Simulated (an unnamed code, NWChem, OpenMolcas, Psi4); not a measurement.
How long does CCSD(T) take for BNH3Cl?

BNH3Cl (SMILES NBCl) has 6 atoms, and is taken here as neutral and with spin multiplicity 1. A run at the CCSD(T)/aug-cc-pVDZ level (100 basis functions) needed 21 s in the unnamed code, on 1 thread of an Arm Neoverse V1.

Neighbour distances: B–Cl 1.77 Å, B–N 1.38 Å, N–H 1.01 Å, B–H 1.19 Å. Single points, computed with the unnamed code. Settings: aug-cc-pVDZ (100 functions). Hardware for each run: 1 thread of an Arm Neoverse V1.

Method    Energy (hartree)  Correlation energy (hartree)  HOMO–LUMO gap (eV)  Wall time  Notes
PBE       −541.40851        –                             6.21                6.9 s
SVWN5     −539.47458        –                             6.13                4.8 s
r²SCAN    −541.63050        –                             6.88                12 s
HF        −540.48943        –                             12.61               3.6 s
B3LYP     −541.73198        –                             7.73                9.0 s
PBE0      −541.45942        –                             8.26                7.2 s
ωB97M-V   −541.65076        –                             11.08               52 s
B2PLYP    −541.48392        –                             –                   11 s       7 frozen orbitals
MP2       −540.90412        −0.41468                      –                   3.9 s      7 frozen orbitals
RPA@PBE0  −541.08557        −0.60849                      –                   12 s       7 frozen orbitals
CCSD(T)   −540.94866        −0.45923                      –                   21 s       7 frozen orbitals

At the same numerical settings on the same kind of machine, r²SCAN took about 1.7 times as long as PBE, ωB97M-V about 7.5 times and MP2 about 0.57 times. A ratio under one can come from fewer iterations or a quieter host. No ratio to PBE is drawn for B2PLYP, RPA@PBE0 or CCSD(T), because of different settings or possibly different loads on the hosts. MP2 gives 90 % of the correlation energy of CCSD(T).

The geometry is the same as above. Single points, computed with Psi4 1.11. Settings: aug-cc-pVDZ (100 functions).

Method   Energy (hartree)  Correlation energy (hartree)  HOMO–LUMO gap (eV)  Dipole (D)  Hardware                                             Notes
PBE      −541.40851        –                             6.21                2.68        1 thread, AMD EPYC 9R45 (Zen 5)                      also forces
r²SCAN   −541.63042        –                             6.88                2.71        1 thread, Intel Xeon 6975P-C (Granite Rapids)        also forces
HF       −540.48943        –                             12.61               2.71        1 thread, Intel Xeon Platinum 8259CL (Cascade Lake)
ωB97M-V  −541.65076        –                             11.08               2.70        1 thread, AMD EPYC 9R45 (Zen 5)
B2PLYP   −541.48392        –                             –                   –           1 thread, AMD EPYC 9R45 (Zen 5)                      7 frozen orbitals; density fitting for correlation
MP2      −540.90412        −0.41468                      –                   –           1 thread, Intel Xeon Platinum 8259CL (Cascade Lake)  7 frozen orbitals
MP3      −540.93224        −0.44281                      –                   –           1 thread, AMD EPYC 9R45 (Zen 5)                      7 frozen orbitals
CCSD(T)  −540.94866        −0.45923                      –                   –           1 thread, AMD EPYC 9R45 (Zen 5)                      7 frozen orbitals

MP2 gives 90 % of the correlation energy of CCSD(T).

The geometry is the same as above. Single points, computed with NWChem 7.3.0.

Method       Basis                    Energy (hartree)  Correlation energy (hartree)  Dipole (D)  Hardware                                               Notes
PBE-D2       cc-pVDZ                  −541.39737        –                             –           1 thread, Intel Xeon Platinum 8488C (Sapphire Rapids)
TPSS-D3(BJ)  def2-SVP (61 functions)  −541.52888        –                             –           1 thread, Intel Xeon Platinum 8375C (Ice Lake)
B3LYP        6-31+G* (64 functions)   −541.69352        –                             2.85        1 thread, AMD EPYC 9R14 (Zen 4)
MP2          def2-SVP (61 functions)  −540.65740        −0.39034                      –           1 thread, Intel Xeon 6975P-C (Granite Rapids)          7 frozen orbitals
CCSD(T)      STO-3G (22 functions)    −534.64796        −0.12376                      –           1 thread, Intel Xeon Platinum 8175M (Skylake)          7 frozen orbitals

No ratio to PBE-D2/cc-pVDZ is drawn for the higher levels, since the runs differ in hardware and settings.

The geometry is the same as above. Single points, computed with OpenMolcas 26.06. Settings: aug-cc-pVDZ (100 functions). Each run used 1 thread of an Arm Neoverse V2.

Method   Energy (hartree)  Correlation energy (hartree)  HOMO–LUMO gap (eV)  Dipole (D)  Notes
PBE      −541.40851        –                             6.21                2.68        also forces
r²SCAN   −541.63046        –                             6.88                2.71        also forces
HF       −540.48943        –                             12.61               2.71        also forces
B3LYP    −541.73198        –                             7.73                2.68        also forces
B2PLYP   −541.48392        –                             –                   –           7 frozen orbitals
MP2      −540.90412        −0.41468                      –                   –           7 frozen orbitals
CCSD(T)  −540.94866        −0.45923                      –                   –           7 frozen orbitals; Cholesky decomposition

The CCSD(T)/aug-cc-pVDZ (unnamed code) run was launched with:
    dft run input.yaml --threads 1 --pin off --max-ram 3480MiB --events-out events.jsonl --progress --plain --runs-dir runs

Each time is the wall time of a single run on a shared host, where other jobs can slow it. The unnamed code was a development build of December 2026, and later builds may differ in speed. Unless noted, its times include a search for a lower state from other starts. The results hold for the settings shown, and need not be converged.
